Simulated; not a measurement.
# How long does r²SCAN take for Mg2MnCo3S8?

The system is a crystal of composition Mg2MnCo3S8. A run at the r²SCAN level (14 atoms, 6×6×6 k mesh) took 20 min, on 1 thread of an Intel Xeon at 2.5 GHz (Skylake/Cascade Lake).

Cell: 14 atoms, space group R-3m, edges of 6.976 Å, angles of 60.2°, 17.23 Å³ per atom. Single points with forces, stress, populations and field gradients, computed with an electronic-structure code. Settings: a 6×6×6 k mesh; spin-polarised. Hardware for each run: 1 thread of an Intel Xeon at 2.5 GHz (Skylake/Cascade Lake).
- PBE (plane waves to 420 eV with PAW; also fields on a grid): 13 min; no gap, pressure −0.7 GPa, largest force 0.045 eV/Å, net moment 2.04 μB
- r²SCAN (plane waves to 500 eV with PAW): 20 min; no gap, pressure 0.4 GPa, net moment 3.25 μB

No cost ratio is given, since the runs differ in settings.

The r²SCAN run was launched with `dft run input.yaml --threads 1 --pin off --max-ram 3072MiB --backend cpu --events-out ev --progress --plain --runs-dir out`.

Each time is the wall time of a single run on a host shared with other jobs, which makes it rough. The times of the program are those of a development build of December 2026. With spin, its times can include a search for a lower state. Some runs may not have reached the lowest state. The results hold for the settings shown, and need not be converged.
